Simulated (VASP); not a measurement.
# Timings for GeC2N2S2: PBE, PBE0 and more

The system is a crystal of composition GeC2N2S2 with a charge of −2 per cell. A run at the PBE0 level (7 atoms, 3×2×2 k mesh) finished in 12 min in VASP, with 1 MPI rank on an Intel Xeon Platinum 8259CL (Cascade Lake).

Cell: 7 atoms, space group C2/m, edges of 3.983, 5.717 and 6.341 Å, angles of 85.1°, 90° and 110.4°, 19.25 Å³ per atom. Single points with forces and stress, computed with VASP 6.6.1. Settings: no spin polarisation.
- PBE (plane waves to 600 eV with PAW (C, Ge_d, N, S); 5×5×3 mesh; also fields on a grid): 2.5 min with 1 MPI rank on an Intel Xeon; no gap, largest force 4.348 eV/Å
- RPBE (plane waves to 600 eV with PAW (C, Ge_d, N, S); 5×5×3 mesh): 2.6 min with 1 MPI rank on an Intel Xeon; no gap, largest force 4.665 eV/Å
- PBE0 (plane waves to 520 eV with PAW (C, Ge_d, N, S); 3×2×2 mesh; symmetry off): 12 min with 1 MPI rank on an Intel Xeon Platinum 8259CL (Cascade Lake); no gap, largest force 2.863 eV/Å

No ratio to PBE is drawn for PBE0, since the runs differ in hardware and settings. The forces show that the atoms are well away from equilibrium. The time of PBE0 includes a first step with PBE, which took 34 s.

Each step of the PBE0 run was launched with `mpirun -np 1 vasp_std > vasp.out`.

Each time is the wall time of a single run on a host shared with other jobs, which makes it rough. The 3×2×2 mesh is coarse, and a denser one would cost more. The results hold for the settings shown, and need not be converged.
